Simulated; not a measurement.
How long does CCSD(T) take for Be2O2?

Be2O2 has 4 atoms, and is taken here as neutral and with spin multiplicity 5, which need not be its ground state. A run at the CCSD(T)/def2-TZVPP level (100 basis functions) needed 4.2 s, on 4 threads of an Arm Neoverse V1, building on an earlier run.

Neighbour distances: Be–O 1.60 Å. Single points, run with an electronic-structure code. Settings: unrestricted; no search from other starts. Hardware for each run: 4 threads of an Arm Neoverse V1.

Method      Basis                       Energy (hartree)  Correlation energy (hartree)  Wall time  Notes
LDA         def2-TZVP (100 functions)   −178.40126        –                             0.40 s     started from an earlier run
PBE-D4      def2-TZVP (100 functions)   −179.67583        –                             0.70 s     started from an earlier run
r²SCAN-D4   def2-TZVP (100 functions)   −179.80329        –                             1.6 s      started from an earlier run
HF          STO-3G (20 functions)       −176.59879        –                             0.10 s
B3LYP-D4    def2-TZVP (100 functions)   −179.89822        –                             1.0 s      started from an earlier run
LC-ωPBE     def2-TZVP (100 functions)   −179.73061        –                             1.9 s      started from an earlier run
r²SCANh-D4  def2-TZVP (100 functions)   −179.78834        –                             1.8 s      started from an earlier run
MP2         def2-TZVP (100 functions)   −179.49093        −0.48684                      0.50 s     2 frozen orbitals; started from an earlier run
RPA@PBE     def2-TZVP (100 functions)   −179.86017        −0.93972                      1.0 s      2 frozen orbitals; started from an earlier run
CCSD(T)     def2-TZVPP (100 functions)  −179.55844        −0.55436                      4.2 s      2 frozen orbitals; started from an earlier run

No ratio to PBE-D4/def2-TZVP is drawn for the higher levels, because of different settings or a start from an earlier run. The T1 diagnostic reaches 0.058, so coupled cluster is less dependable here than usual.

The CCSD(T)/def2-TZVPP run was launched with:
    dft run in.yaml --threads 4 --pin off --events-out ev --progress --plain --max-ram 3916MiB

Each time is the wall time of a single run on a shared host, where other jobs can slow it. The program was a development build of December 2026, and later builds may differ in speed. The results hold for the settings shown, and need not be converged.
